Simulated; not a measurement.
# Ba7ZrSn8O24: results and run times by method

The system is a supercell of composition Ba7ZrSn8O24 with a charge of +1 per cell. A run at the HSE06 level (40 atoms, 1×1×1 shifted k mesh) took 2.1 min, on 8 threads of an Intel Xeon 6975P-C (Granite Rapids).

Cell: 40 atoms, edges of 8.244 Å, angles of 90°, 14.01 Å³ per atom. Single points with forces, populations and analysis of states, run with an electronic-structure code. Settings: a 1×1×1 shifted k mesh; spin-polarised; symmetry off. Each one ran with 8 threads of an Intel Xeon 6975P-C (Granite Rapids).

| Method | Basis | Gap (eV) | Largest force (eV/Å) | Net moment (μB) | Wall time |
| --- | --- | --- | --- | --- | --- |
| r²SCAN | PAW, 500 eV | 0.14 | 0.180 | 1.00 | 23 s |
| HSE06 | PAW, 420 eV | 0.50 | 0.289 | 1.00 | 2.1 min |

No ratio is drawn from the two times, since the runs differ in settings. At one k point in this cell, the results of HSE06 may be off.

The HSE06 run was launched with `dft run in.yaml --threads 8 --pin off --max-ram 15200MiB --runs-dir r --events-out ev --progress --plain`.

Times are wall-clock times, each measured once on a shared host, where other jobs can slow it. The program was a development build of December 2026, and later builds may differ in speed. With spin, its times can include a search for a lower state. Gaps lie between the cell's highest filled and lowest empty level on the k mesh. The 1×1×1 mesh is coarse, and a denser one would cost more. Results belong to these settings; their convergence is not shown here.
